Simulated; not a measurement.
# Timings for C6H4NP: r²SCAN and PBE0

C6H4NP (SMILES N#Cc1ccccp1) has 12 atoms, and is taken here as neutral and with spin multiplicity 3, which need not be its ground state. A run at the PBE0/def2-SVPD level (196 basis functions) needed 28 s, on 2 threads of an Arm Neoverse V2. Every run below took under a minute.

Neighbour distances: C–P 1.74 to 1.77 Å, C–N 1.16 Å, C–C 1.39 to 1.43 Å, C–H 1.09 to 1.10 Å. Single point, run with an electronic-structure code. Settings: def2-SVPD (196 functions); unrestricted. PBE0 took 28 s on 2 threads of an Arm Neoverse V2. Result: energy −626.24026 hartree.

Another geometry was used too. Neighbour distances: C–P 1.73 to 1.75 Å, C–N 1.15 Å, C–C 1.38 to 1.41 Å, C–H 1.08 Å. Single point, run with an electronic-structure code. Settings: def2-SVP (136 functions); unrestricted; no search from other starts. r²SCAN-D4 took 8.7 s on 2 threads of an Arm Neoverse V2. Result: energy −626.50332 hartree.

The PBE0/def2-SVPD run was launched with `dft run input.yaml --threads 2 --pin off --max-ram 5220MiB --events-out events.jsonl --progress --plain --runs-dir runs`.

Each time is the wall time of a single run on a shared host, where other jobs can slow it. The times of the program are those of a development build of December 2026. Unless noted, its times include a search for a lower state from other starts. The results hold for the settings shown, and need not be converged.
